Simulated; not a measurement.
# How long does r²SCAN take for C2H5AlSn?

C2H5AlSn has 9 atoms, and is taken here as neutral and with spin multiplicity 1. A run at the r²SCAN-D4/def2-SVP level (97 basis functions) took 4.5 s, on 2 threads of an Intel Xeon at 2.5 GHz (Skylake/Cascade Lake). Every run below took under ten seconds.

Neighbour distances include: Al–Sn 2.71 Å, Sn–C 2.30 Å, Al–C 2.00 Å, C–C 1.34 Å. Single points, computed with an electronic-structure code. Hardware for each run: 2 threads of an Intel Xeon at 2.5 GHz (Skylake/Cascade Lake).

| Method | Basis | Energy (hartree) | HOMO–LUMO gap (eV) | Wall time | Notes |
| --- | --- | --- | --- | --- | --- |
| r²SCAN-D4 | def2-SVP (97 functions) | −535.74115 | 2.03 | 4.5 s | no search from other starts; core potential |
| HF | STO-3G (51 functions) | −6279.87373 | – | 2.1 s |  |

No cost ratio is given, since the runs differ in settings.

The r²SCAN-D4/def2-SVP run was launched with `dft run input.yaml --threads 2 --pin off --max-ram 4350MiB --events-out events.jsonl --progress --plain --runs-dir runs`.

Each time is the wall time of a single run on a shared host, where other jobs can slow it. The program was a development build of December 2026, and later builds may differ in speed. Unless noted, its times include a search for a lower state from other starts. The results hold for the settings shown, and need not be converged.
